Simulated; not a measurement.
Timings for AlHOF3: PBE, CCSD(T) and more

AlHOF3 (SMILES [F][Al]([F])[F].[OH-]) has 6 atoms, and is taken here with a charge of −1 and with spin multiplicity 1. A run at the CCSD(T)/def2-TZVPPD level (225 basis functions) took 2.5 min, on 4 threads of an AMD EPYC 7R43 (Zen 3). Every run below took under five minutes.

Neighbour distances: Al–F 1.69 to 1.70 Å, O–H 0.96 Å. No bond of normal length joins HO and AlF3, which come within 3.49 Å. Single points, computed with an electronic-structure code. Settings: def2-TZVPPD (225 functions). Each one ran with 4 threads of an AMD EPYC 7R43 (Zen 3).

Method     Energy (hartree)  Correlation energy (hartree)  HOMO–LUMO gap (eV)  Wall time  Notes
PBE-D4     −617.71939        –                             –                   2.6 s
r²SCAN-D4  −618.02334        –                             –                   3.8 s
B3LYP-D4   −618.24133        –                             –                   3.2 s
PBE0-D4    −617.72017        –                             3.12                2.8 s
ωB97M-V    −618.09912        –                             –                   7.5 s
CCSD(T)    −617.21007        −1.15116                      –                   2.5 min    9 frozen orbitals

With matching settings and hardware, r²SCAN-D4 took about 1.4 times as long as PBE-D4, ωB97M-V about 2.9 times and CCSD(T) about 58 times.

The CCSD(T) run was launched with:
    dft run in.yaml --threads 4 --pin off --events-out ev --progress --plain --max-ram 9574MiB

Each time is the wall time of a single run on a host shared with other jobs, which makes it rough. The times of the program are those of a development build of December 2026. Unless noted, its times include a search for a lower state from other starts. Results belong to these settings; their convergence is not shown here.
